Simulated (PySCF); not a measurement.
# The cost of calculations on C9H13N

C9H13N (SMILES CN(C)Cc1ccccc1) has 23 atoms, and is taken here as neutral and with spin multiplicity 1. An NMR calculation at the PBE0/pcSseg-1 level (235 basis functions) needed 74 s in PySCF, on 1 thread of an Arm Neoverse V1. Every run below took under five minutes.

Neighbour distances: C–N 1.45 Å, C–C 1.38 to 1.50 Å, C–H 1.08 to 1.11 Å. NMR calculations, computed with PySCF 2.14.0 (with in-house routines). Settings: pcSseg-1 (235 functions); density fitting; continuum solvent, chloroform. Each one ran with 1 thread of an Arm Neoverse V1.
- OPBE: 47 s; mean C shielding 84.7 ppm, mean H shielding 27.09 ppm, HOMO–LUMO gap 3.83 eV
- PBE0 (also field gradients): 74 s; mean C shielding 78.2 ppm, mean H shielding 27.14 ppm, HOMO–LUMO gap 6.05 eV

No cost ratio is given, since the runs differ in settings.

Each time is the wall time of a single run on a shared host, where other jobs can slow it. The results hold for the settings shown, and need not be converged.
